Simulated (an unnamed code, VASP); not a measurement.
# What PBE and HSE06 cost for Al4As3N

The system is a crystal of composition Al4As3N. A run at the HSE06 level (8 atoms, 2×4×2 k mesh) needed 42 min in VASP, with 1 MPI rank on an AMD EPYC (Zen 5).

Cell: 8 atoms, space group Pm, edges of 6.166, 3.765 and 6.577 Å, angles of 90°, 90.3° and 90°, 19.08 Å³ per atom. Single points with forces and stress, run with VASP 6.6.1. Settings: no spin polarisation.

| Method | Basis | k mesh | Gap (eV) | Pressure (GPa) | Largest force (eV/Å) | Wall time | Hardware | Notes |
| --- | --- | --- | --- | --- | --- | --- | --- | --- |
| PBE | PAW (Al, As, N), 600 eV | 4×8×4 | 0.06 | 2.3 | 0.164 | 4.5 min | 1 MPI rank, virtual AMD Turin |  |
| r²SCAN | PAW (Al, As, N), 660 eV | 4×6×4 | 0.06 | −0.1 | 0.016 | 17 min | 1 MPI rank, virtual AMD Turin | also fields on a grid |
| HSE06 | PAW (Al, As, N), 520 eV | 2×4×2 | 0.01 | −0.2 | 0.125 | 42 min | 1 MPI rank, AMD EPYC (Zen 5) |  |

No ratio to PBE is drawn for r²SCAN or HSE06, since the runs differ in hardware or settings. The times of r²SCAN and HSE06 include a first step with PBE, which took 4.4 min and 40 s. A busy host probably lengthened the runs of PBE and r²SCAN.

Starting cell: 8 atoms, space group Pm, edges of 6.206, 3.800 and 6.631 Å, angles of 90°, 90.4° and 90°, 19.54 Å³ per atom. Relaxation of cell and atoms, computed with the unnamed code. Further output: fields on a grid. Settings: plane waves to 500 eV with PAW; a 4×6×4 k mesh; no spin polarisation; r²SCAN. Result: relaxed volume 19.08 Å³/atom, gap 0.06 eV.

Each step of the HSE06 run was launched with `mpirun -np 1 vasp_std > vasp.out`.

Times are wall-clock times, each measured once on a host shared with other jobs, which makes it rough. The unnamed code was a development build of December 2026. Gaps are read on the k mesh, which can miss the band edges. The results hold for the settings shown, and need not be converged.
